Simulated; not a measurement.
How long does CCSD(T) take for CH9BOSi2?

CH9BOSi2 has 14 atoms, and is taken here as neutral and with spin multiplicity 1. A run at the CCSD(T)/def2-TZVPP level (303 basis functions) needed 16 min, on 4 threads of an Arm Neoverse V1.

Neighbour distances include: Si–Si 2.73 Å, Si–O 1.63 Å, Si–C 1.88 Å, B–Si 1.89 to 2.08 Å. Single points, run with an electronic-structure code. Each run used 4 threads of an Arm Neoverse V1.

Method     Basis                       Energy (hartree)  Correlation energy (hartree)  HOMO–LUMO gap (eV)  Dipole (D)  Wall time  Notes
PBE-D4     def2-TZVPP (303 functions)  −722.20017        –                             3.77                1.91        3.7 s      also forces
r²SCAN-D4  def2-TZVPP (303 functions)  −722.54681        –                             4.15                1.93        7.5 s      also forces
B3LYP-D4   def2-TZVPP (303 functions)  −722.74865        –                             5.18                1.87        8.0 s      also forces
PBE0-D4    def2-TZVPP (303 functions)  −722.27241        –                             5.56                –           4.7 s
ωB97X-V    def2-TZVPP (303 functions)  −722.54000        –                             9.72                –           12 s
B2PLYP     def2-TZVPP (303 functions)  −722.31060        –                             –                   –           9.0 s      13 frozen orbitals
MP2        def2-QZVPP (581 functions)  −721.47735        −0.85299                      –                   –           36 s       13 frozen orbitals
CCSD(T)    def2-TZVPP (303 functions)  −721.48902        −0.88943                      –                   –           16 min     13 frozen orbitals

On like hardware and at like settings, r²SCAN-D4/def2-TZVPP took about 2.0 times as long as PBE-D4/def2-TZVPP, and B3LYP-D4/def2-TZVPP about 2.2 times. No ratio to PBE-D4/def2-TZVPP is drawn for the other higher levels, since the runs differ in settings.

The CCSD(T)/def2-TZVPP run was launched with:
    dft run in.yaml --threads 4 --pin off --events-out ev --progress --plain --max-ram 10444MiB

Each time is the wall time of a single run on a host shared with other jobs, which makes it rough. The program was a development build of December 2026, and later builds may differ in speed. Unless noted, its times include a search for a lower state from other starts. Results belong to these settings; their convergence is not shown here.
